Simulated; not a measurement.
# Timings for NiIn16O24: PBE, HSE06 and more

The system is a supercell of composition NiIn16O24 with a charge of +1 per cell. A run at the HSE06 level (41 atoms, 1×1×1 shifted k mesh) finished in 3.6 min, on 8 threads of an AMD EPYC 9R45 (Zen 5). Every run below took under five minutes.

Cell: 41 atoms, edges of 8.910 Å, angles of 109.5°, 13.28 Å³ per atom. Single points with forces, computed with an electronic-structure code. Settings: spin-polarised; total moment held. Hardware for each run: 8 threads of an AMD EPYC 9R45 (Zen 5).

| Method | Basis | k mesh | Gap (eV) | Largest force (eV/Å) | Net moment (μB) | Wall time |
| --- | --- | --- | --- | --- | --- | --- |
| LDA | PAW (an earlier set), 420 eV | 1×1×1 shifted | 0.01 | 0.819 | 1.00 | 7.1 s |
| PBE | PAW (an earlier set), 420 eV | 2×2×2 shifted | 0.22 | 0.130 | 1.00 | 17 s |
| r²SCAN | PAW (an earlier set), 500 eV | 1×1×1 shifted | 1.03 | 0.152 | 1.00 | 18 s |
| HSE06 | PAW (an earlier set), 420 eV | 1×1×1 shifted | 3.80 | 0.335 | 1.00 | 3.6 min |

No ratio to PBE is drawn for r²SCAN or HSE06, since the runs differ in settings.

The HSE06 run was launched with `dft run input.yaml --threads 8 --pin off --max-ram 19783MiB --backend cpu --events-out ev --progress --plain --runs-dir out`.

Each time is the wall time of a single run on a shared host, where other jobs can slow it. The program was a development build of December 2026, and later builds may differ in speed. With spin, its times can include a search for a lower state. Gaps lie between the cell's highest filled and lowest empty level on the k mesh. The 1×1×1 mesh is coarse, and a denser one would cost more. Some runs may not have reached the lowest state. The results hold for the settings shown, and need not be converged.
